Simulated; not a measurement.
# What HF and r²SCAN cost for C5H5F2NO

C5H5F2NO (SMILES N#CC1C(F)C1OCF) has 14 atoms, and is taken here as neutral and with spin multiplicity 1. A run at the r²SCAN-D4/def2-SVP level (151 basis functions) finished in 1.9 s, on 4 threads of an Arm Neoverse V2.

Neighbour distances include: C–F 1.36 to 1.37 Å, C–O 1.38 to 1.39 Å, C–N 1.14 Å, C–C 1.42 to 1.51 Å. Single points, run with an electronic-structure code. Each run used 4 threads of an Arm Neoverse V2.
- r²SCAN-D4 (def2-SVP, 151 functions; no search from other starts): 1.9 s; energy −522.46149 hartree
- HF (STO-3G, 50 functions): 0.20 s; energy −513.52482 hartree

No ratio is drawn from the two times, since the runs differ in settings.

The r²SCAN-D4/def2-SVP run was launched with `dft run input.yaml --threads 4 --pin off --max-ram 7830MiB --events-out events.jsonl --progress --plain --runs-dir runs`.

Times are wall-clock times, each measured once on a host shared with other jobs, which makes it rough. The times of the program are those of a development build of December 2026. Unless noted, its times include a search for a lower state from other starts. Results belong to these settings; their convergence is not shown here.
